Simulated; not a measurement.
The cost of calculations on SiHSO

SiHSO has 4 atoms, and is taken here as neutral and with spin multiplicity 2. A run at the CCSD(T)/def2-TZVPP level (129 basis functions) took 42 s, on 2 threads of an Arm Neoverse V2. Every run below took under a minute.

Neighbour distances: Si–S 2.06 Å, S–O 1.49 Å, Si–H 1.52 Å. Single points, computed with an electronic-structure code. Settings: def2-TZVPP (129 functions); unrestricted. Hardware for each run: 2 threads of an Arm Neoverse V2.

Method     Energy (hartree)  Correlation energy (hartree)  Wall time  Notes
PBE-D4     −763.10056        –                             3.6 s
r²SCAN-D4  −763.39237        –                             8.0 s
B3LYP-D4   −763.51825        –                             7.0 s
PBE0-D4    −763.13703        –                             7.0 s
ωB97M-V    −763.40751        –                             24 s
CCSD(T)    −762.41326        −0.54609                      42 s       11 frozen orbitals

No ratio to PBE-D4 is drawn for the higher levels, because of different settings or searches for a lower state. ⟨S²⟩ of the unrestricted determinant reaches 1.05, against 0.75 for a pure spin state. The T1 diagnostic reaches 0.091, so coupled cluster is less dependable here than usual.

The CCSD(T) run was launched with:
    dft run in.yaml --threads 2 --pin off --events-out ev --progress --plain --max-ram 4352MiB

Times are wall-clock times, each measured once on a shared host, where other jobs can slow it. The times of the program are those of a development build of December 2026. Unless noted, its times include a search for a lower state from other starts. Results belong to these settings; their convergence is not shown here.
